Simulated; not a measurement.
# C2H6Cl2Si at 8 levels of theory: results, times and hardware

C2H6Cl2Si (SMILES C[SiH2]C(Cl)Cl) has 11 atoms, and is taken here as neutral and with spin multiplicity 1. A run at the CCSD(T)/def2-TZVPP level (272 basis functions) finished in 3.2 min, on 4 threads of an Arm Neoverse V1.

Neighbour distances: C–Cl 1.78 Å, Si–C 1.86 to 1.90 Å, Si–H 1.49 Å, C–H 1.09 Å. Single points, computed with an electronic-structure code. Each run used 4 threads of an Arm Neoverse V1.

| Method | Basis | Energy (hartree) | Correlation energy (hartree) | HOMO–LUMO gap (eV) | Dipole (D) | Wall time | Notes |
| --- | --- | --- | --- | --- | --- | --- | --- |
| PBE-D4 | def2-TZVPP (272 functions) | −1289.16130 | – | 5.40 | 1.31 | 3.1 s | also forces |
| r²SCAN-D4 | def2-TZVPP (272 functions) | −1289.65645 | – | 5.92 | 1.44 | 6.0 s | also forces |
| PBE0-D4 | def2-TZVPP (272 functions) | −1289.27685 | – | 7.77 | – | 4.2 s |  |
| ωB97M-V | def2-TZVPP (272 functions) | −1289.67731 | – | 11.93 | 1.42 | 15 s | also forces |
| ωB97X-V | def2-TZVPP (272 functions) | −1289.58907 | – | 12.35 | – | 11 s |  |
| B2PLYP | def2-TZVPP (272 functions) | −1289.33160 | – | – | – | 7.5 s | 17 frozen orbitals |
| MP2 | def2-QZVPP (504 functions) | −1288.19558 | −0.92732 | – | – | 26 s | 17 frozen orbitals |
| CCSD(T) | def2-TZVPP (272 functions) | −1288.19147 | −0.96136 | – | – | 3.2 min | 17 frozen orbitals |

At the same numerical settings on the same kind of machine, r²SCAN-D4/def2-TZVPP took about 2.0 times as long as PBE-D4/def2-TZVPP, and ωB97M-V/def2-TZVPP about 4.9 times. No ratio to PBE-D4/def2-TZVPP is drawn for the other higher levels, since the runs differ in settings.

The CCSD(T)/def2-TZVPP run was launched with `dft run in.yaml --threads 4 --pin off --events-out ev --progress --plain --max-ram 10444MiB`.

Each time is the wall time of a single run on a host shared with other jobs, which makes it rough. The times of the program are those of a development build of December 2026. Unless noted, its times include a search for a lower state from other starts. The results hold for the settings shown, and need not be converged.
